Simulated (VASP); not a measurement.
# SeOBr3: results and run times by method

The system is a crystal of composition SeOBr3. A run at the HSE06 level (10 atoms, 3×3×1 k mesh) needed 22 min in VASP, with 1 MPI rank on an AMD EPYC (Zen 5).

Cell: 10 atoms, space group C2/m, edges of 3.933, 8.813 and 9.483 Å, angles of 67°, 90° and 102.9°, 29.34 Å³ per atom. Single points with forces and stress, run with VASP 6.6.1. Settings: plane waves to 520 eV with PAW (Br, O, Se); no spin polarisation.
- PBE (5×5×2 mesh): 6.4 min with 1 MPI rank on an Intel Xeon Platinum 8259CL (Cascade Lake); no gap, pressure −4.9 GPa, largest force 2.098 eV/Å
- HSE06 (3×3×1 mesh; PRECFOCK = Fast): 22 min with 1 MPI rank on an AMD EPYC (Zen 5); no gap, pressure −7.4 GPa, largest force 2.856 eV/Å

No ratio is drawn from the two times, since the runs differ in hardware and settings. The forces show that the atoms are well away from equilibrium. The time of HSE06 includes a first step with PBE, which took 73 s.

Each step of the HSE06 run was launched with `mpirun -np 1 vasp_std > vasp.out`.

Times are wall-clock times, each measured once on a shared host, where other jobs can slow it. The 3×3×1 mesh is coarse, and a denser one would cost more. The results hold for the settings shown, and need not be converged.
